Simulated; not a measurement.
How long does PBE0 take for BSiPH2F2?

BSiPH2F2 (SMILES B=P[SiH](F)F) has 7 atoms, and is taken here as neutral and with spin multiplicity 3, which need not be its ground state. A run at the PBE0/def2-TZVPD level (221 basis functions) took 46 s, on 1 thread of an AMD EPYC 7R43 (Zen 3).

Neighbour distances include: Si–P 2.23 Å, Si–F 1.61 to 1.63 Å, B–P 1.72 Å, Si–H 1.48 Å. Single point, run with an electronic-structure code. Settings: def2-TZVPD (221 functions); unrestricted. PBE0 took 46 s on 1 thread of an AMD EPYC 7R43 (Zen 3). Result: energy −856.21185 hartree.

Another geometry was used too. Neighbour distances include: Si–P 2.21 Å, Si–F 1.60 Å, B–P 1.69 Å, Si–H 1.44 Å. Single point, run with an electronic-structure code. Settings: def2-SVP (88 functions); unrestricted; no search from other starts. r²SCAN-D4 took 6.6 s on 1 thread of an AMD EPYC 7R43 (Zen 3). Result: energy −856.03120 hartree.

The PBE0/def2-TZVPD run was launched with:
    dft run input.yaml --threads 1 --pin off --max-ram 2610MiB --events-out events.jsonl --progress --plain --runs-dir runs

Each time is the wall time of a single run on a host shared with other jobs, which makes it rough. The program was a development build of December 2026, and later builds may differ in speed. Unless noted, its times include a search for a lower state from other starts. The results hold for the settings shown, and need not be converged.
